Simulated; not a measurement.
# How long does r²SCAN take for La4As3?

The system is a slab of composition La4As3. A run at the r²SCAN level (7 atoms, 9×9×1 k mesh) finished in 48 s, on 2 threads of an Arm Neoverse V2. Every run below took under a minute.

Cell: 7 atoms, edges of 4.380, 4.380 and 25.728 Å, angles of 90°, 90° and 120°. Single points with forces, computed with an electronic-structure code. Settings: a 9×9×1 k mesh; no spin polarisation. Each one ran with 2 threads of an Arm Neoverse V2.
- PBE (plane waves to 420 eV with PAW): 14 s; no gap, largest force 0.771 eV/Å
- r²SCAN (plane waves to 500 eV with PAW; also stress and fields on a grid): 48 s; no gap, largest force 0.785 eV/Å

No cost ratio is given, since the runs differ in settings. The forces show that the atoms are well away from equilibrium.

The r²SCAN run was launched with `dft run input.yaml --threads 2 --pin off --max-ram 5632MiB --backend cpu --events-out ev --progress --plain --runs-dir out`.

Times are wall-clock times, each measured once on a shared host, where other jobs can slow it. The times of the program are those of a development build of December 2026. Results belong to these settings; their convergence is not shown here.
